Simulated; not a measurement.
# BNHOClF at 4 levels of theory: results, times and hardware

BNHOClF (SMILES F[B-]1(Cl)NO1) has 6 atoms, and is taken here with a charge of −1 and with spin multiplicity 1. A run at the CCSD(T)/def2-SVPD level (121 basis functions) finished in 15 s, on 2 threads of an Arm Neoverse V1.

Neighbour distances include: B–Cl 1.92 Å, N–O 1.55 Å, B–F 1.40 Å, B–O 1.41 Å. Single points, run with an electronic-structure code. Hardware for each run: 2 threads of an Arm Neoverse V1.

| Method | Basis | Energy (hartree) | Correlation energy (hartree) | HOMO–LUMO gap (eV) | Wall time | Notes |
| --- | --- | --- | --- | --- | --- | --- |
| PBE0 | def2-TZVPD (209 functions) | −715.31564 | – | 5.76 | 4.8 s | also forces |
| MP2 | def2-TZVPPD (222 functions) | −714.75246 | −1.00538 | – | 4.5 s | 9 frozen orbitals |
| CCSD(T) | def2-SVPD (121 functions) | −714.15923 | −0.85907 | – | 15 s | 9 frozen orbitals |

No ratio to PBE0/def2-TZVPD is drawn for MP2/def2-TZVPPD or CCSD(T)/def2-SVPD, since the runs differ in settings.

Another geometry was used too. Neighbour distances include: B–Cl 1.87 Å, N–O 1.47 Å, B–F 1.38 Å, B–O 1.40 Å. Single point, computed with an electronic-structure code. Settings: def2-SVPD (121 functions); no search from other starts. r²SCAN-D4 took 1.7 s on 2 threads of an Arm Neoverse V1. Result: energy −715.14694 hartree.

The CCSD(T)/def2-SVPD run was launched with `dft run input.yaml --threads 2 --pin off --max-ram 4350MiB --events-out events.jsonl --progress --plain --runs-dir runs`.

Each time is the wall time of a single run on a host shared with other jobs, which makes it rough. The times of the program are those of a development build of December 2026. Unless noted, its times include a search for a lower state from other starts. Results belong to these settings; their convergence is not shown here.
